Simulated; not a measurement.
How long does r²SCAN take for CH7GaMgSi?

CH7GaMgSi has 11 atoms, and is taken here as neutral and with spin multiplicity 1. A run at the r²SCAN-D4/def2-SVP level (117 basis functions) finished in 3.0 s, on 2 threads of an Arm Neoverse V1. Every run below took under ten seconds.

Neighbour distances include: Ga–Si 2.71 Å, Mg–Ga 2.80 Å, Mg–Si 3.07 Å, Si–C 1.95 Å. Single points, computed with an electronic-structure code. Each run used 2 threads of an Arm Neoverse V1.

Method     Basis                     Energy (hartree)  Wall time  Notes
r²SCAN-D4  def2-SVP (117 functions)  −2456.14456       3.0 s      no search from other starts
HF         STO-3G (48 functions)     −2424.92506       1.9 s

No ratio is drawn from the two times, since the runs differ in settings.

The r²SCAN-D4/def2-SVP run was launched with:
    dft run input.yaml --threads 2 --pin off --max-ram 4350MiB --events-out events.jsonl --progress --plain --runs-dir runs

Each time is the wall time of a single run on a host shared with other jobs, which makes it rough. The times of the program are those of a development build of December 2026. Unless noted, its times include a search for a lower state from other starts. Results belong to these settings; their convergence is not shown here.
